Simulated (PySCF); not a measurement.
# Timings for C2GdN2S2: BP86 and r²SCAN

C2GdN2S2 has 7 atoms, and is taken here as neutral and with spin multiplicity 1. A run at the r²SCAN level (123 basis functions) needed 20 s in PySCF, on 2 threads of an AMD EPYC 7R43 (Zen 3), building on an earlier run. Every run below took under a minute.

Neighbour distances: Gd–N 2.34 Å, C–S 1.59 Å, C–N 1.20 Å. Single points with forces, computed with PySCF 2.14.0. Settings: Gd lcecp-0-SVP with ECP54, N def2-SVP, C def2-SVP, S def2-SVP (123 functions); density fitting; 8 f electrons in the core, outside the multiplicity; started from an earlier run. Hardware for each run: 2 threads of an AMD EPYC 7R43 (Zen 3).

| Method | Energy (hartree) | HOMO–LUMO gap (eV) | Dipole (D) | Wall time |
| --- | --- | --- | --- | --- |
| BP86 | −1011.85962 | 2.54 | 6.91 | 13 s |
| r²SCAN | −1011.58034 | 3.10 | 7.24 | 20 s |

No ratio is drawn from the two times, because of a start from an earlier run.

The r²SCAN run was launched with `OMP_NUM_THREADS=2 python run.py`.

Each time is the wall time of a single run on a shared host, where other jobs can slow it. Results belong to these settings; their convergence is not shown here.
